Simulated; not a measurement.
# What r²SCAN and CCSD(T) cost for C7H9B

C7H9B (SMILES C=CC1=CBC(C)=C1) has 17 atoms, and is taken here as neutral and with spin multiplicity 1. A run at the CCSD(T)/def2-SVP level (157 basis functions) took 4.0 min, on 2 threads of an AMD EPYC (Zen 3).

Neighbour distances: C–C 1.36 to 1.52 Å, B–C 1.56 to 1.60 Å, C–H 1.10 to 1.11 Å, B–H 1.22 Å. Single points, run with an electronic-structure code. Hardware for each run: 2 threads of an AMD EPYC (Zen 3).
- MP2 (def2-TZVPP, 374 functions; 8 frozen orbitals): 90 s; energy −296.24842 hartree, correlation energy −1.21364 hartree
- CCSD(T) (def2-SVP, 157 functions; 8 frozen orbitals): 4.0 min; energy −295.83680 hartree, correlation energy −1.12000 hartree

No ratio is drawn from the two times, since the runs differ in settings.

Another geometry was used too. Neighbour distances: C–C 1.33 to 1.49 Å, B–C 1.55 to 1.59 Å, C–H 1.08 to 1.09 Å, B–H 1.17 Å. Single point, run with an electronic-structure code. Settings: def2-SVP (157 functions); no search from other starts. r²SCAN-D4 took 13 s on 2 threads of an AMD EPYC (Zen 3). Result: energy −296.53329 hartree, HOMO–LUMO gap 1.71 eV.

The CCSD(T)/def2-SVP run was launched with `dft run input.yaml --threads 2 --pin off --max-ram 5220MiB --events-out events.jsonl --progress --plain --runs-dir runs`.

Each time is the wall time of a single run on a host shared with other jobs, which makes it rough. The program was a development build of December 2026, and later builds may differ in speed. Unless noted, its times include a search for a lower state from other starts. Results belong to these settings; their convergence is not shown here.
